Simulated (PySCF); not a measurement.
# The cost of calculations on PbN2H4

PbN2H4 has 7 atoms, and is taken here with a charge of +2 and with spin multiplicity 1. A run at the ωB97X level (74 basis functions) needed 3.3 s in PySCF, on 2 threads of an Arm Neoverse V1, building on an earlier run. Every run below took under ten seconds.

Neighbour distances: Pb–N 2.21 Å, N–H 1.05 Å. Single points with forces, run with PySCF 2.14.0. Settings: Pb def2-SVP with ECP60, N def2-SVP, H def2-SVP (74 functions); density fitting; started from an earlier run. Hardware for each run: 2 threads of an Arm Neoverse V1.

| Method | Energy (hartree) | HOMO–LUMO gap (eV) | Wall time |
| --- | --- | --- | --- |
| BLYP | −303.82939 | 1.08 | 2.7 s |
| BP86 | −304.03148 | 1.09 | 2.8 s |
| r²SCAN | −303.89353 | 1.31 | 3.9 s |
| ωB97X | −303.84261 | 6.53 | 3.3 s |

No ratio to BLYP is drawn for r²SCAN or ωB97X, because of a start from an earlier run.

The ωB97X run was launched with `OMP_NUM_THREADS=2 python run.py`.

Each time is the wall time of a single run on a host shared with other jobs, which makes it rough. The results hold for the settings shown, and need not be converged.
